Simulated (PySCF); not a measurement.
CH3Br3OSi at 9 levels of theory: results, times and hardware

CH3Br3OSi has 9 atoms, and is taken here as neutral and with spin multiplicity 1. A run at the CCSD(T)/def2-TZVP level (261 basis functions) took 12 min in PySCF, on 2 threads of an AMD EPYC 9R45 (Zen 5).

Neighbour distances: Si–Br 2.19 to 2.20 Å, Si–O 1.61 Å, C–O 1.42 Å, C–H 1.09 Å. Single points, computed with PySCF 2.14.0. Settings: density fitting. Each one ran with 2 threads of an AMD EPYC 9R45 (Zen 5).

Method     Basis                       Energy (hartree)  Correlation energy (hartree)  HOMO–LUMO gap (eV)  Dipole (D)  Wall time  Notes
PBE-D4     def2-TZVPP (290 functions)  −8125.91358       –                             5.35                1.74        20 s
SVWN5      def2-TZVPP (290 functions)  −8114.66955       –                             5.25                1.80        18 s
r²SCAN-D4  def2-TZVPP (290 functions)  −8127.22098       –                             6.01                1.83        29 s
B3LYP-D4   def2-TZVPP (290 functions)  −8127.46495       –                             7.02                1.82        14 s
PBE0-D4    def2-TZVPP (290 functions)  −8126.21537       –                             7.55                1.81        14 s
ωB97M-V    def2-TZVPP (290 functions)  −8126.86119       –                             11.69               1.84        63 s
B2PLYP     def2-TZVPP (290 functions)  −8125.88660       –                             –                   –           14 s       49 frozen orbitals
MP2        def2-TZVPP (290 functions)  −8121.91707       −1.00253                      –                   –           6.3 s      49 frozen orbitals
CCSD(T)    def2-TZVP (261 functions)   −8122.00442       −1.09127                      –                   –           12 min     49 frozen orbitals

With matching settings and hardware, ωB97M-V/def2-TZVPP took about 3.1 times as long as PBE-D4/def2-TZVPP, B2PLYP/def2-TZVPP about 0.71 times and MP2/def2-TZVPP about 0.31 times. A ratio under one can come from fewer iterations or a quieter host. No ratio to PBE-D4/def2-TZVPP is drawn for B3LYP-D4/def2-TZVPP or CCSD(T)/def2-TZVP, because of different settings or possibly different loads on the hosts.

The CCSD(T)/def2-TZVP run was launched with:
    python input.py

Times are wall-clock times, each measured once on a host shared with other jobs, which makes it rough. The results hold for the settings shown, and need not be converged.
